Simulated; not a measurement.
# Pb32S31 at 2 levels of theory: results, times and hardware

The system is a supercell of composition Pb32S31 with a charge of +1 per cell. A run at the HSE06 level (63 atoms, 1×1×1 shifted k mesh) took 1.9 min, on one NVIDIA H100 GPU and 4 threads of an AMD EPYC 7R13 (Zen 3). Every run below took under five minutes.

Cell: 63 atoms, edges of 11.800 Å, angles of 90°, 26.08 Å³ per atom. Single point with forces, populations and analysis of states, computed with an electronic-structure code. Settings: plane waves to 420 eV with PAW; a 1×1×1 shifted k mesh; spin-polarised; symmetry off. HSE06 took 1.9 min on one NVIDIA H100 GPU and 4 threads of an AMD EPYC 7R13 (Zen 3). Result: largest force 0.075 eV/Å.

At one k point in this cell, the results of HSE06 may be off.

Starting cell: 63 atoms, edges of 11.800 Å, angles of 90°, 26.08 Å³ per atom. Its atoms' positions may differ from those above. Relaxation of the atoms, computed with an electronic-structure code. Further output: populations. Settings: plane waves to 420 eV with PAW; a 1×1×1 shifted k mesh; spin-polarised; symmetry off. PBEsol took 7.9 s on one NVIDIA H100 GPU and 4 threads of an AMD EPYC 7R13 (Zen 3). Result: gap 0.27 eV, net moment 1.00 μB.

The HSE06 run was launched with `dft run in.yaml --threads 4 --pin off --max-ram 42750MiB --runs-dir r --events-out ev --progress --plain --backend cuda --devices 0, --max-vram 37GiB`.

Times are wall-clock times, each measured once on a shared host, where other jobs can slow it. Other jobs may have used the GPU too. The times of the program are those of a development build of December 2026. With spin, its times can include a search for a lower state. Gaps lie between the cell's highest filled and lowest empty level on the k mesh. The results hold for the settings shown, and need not be converged.
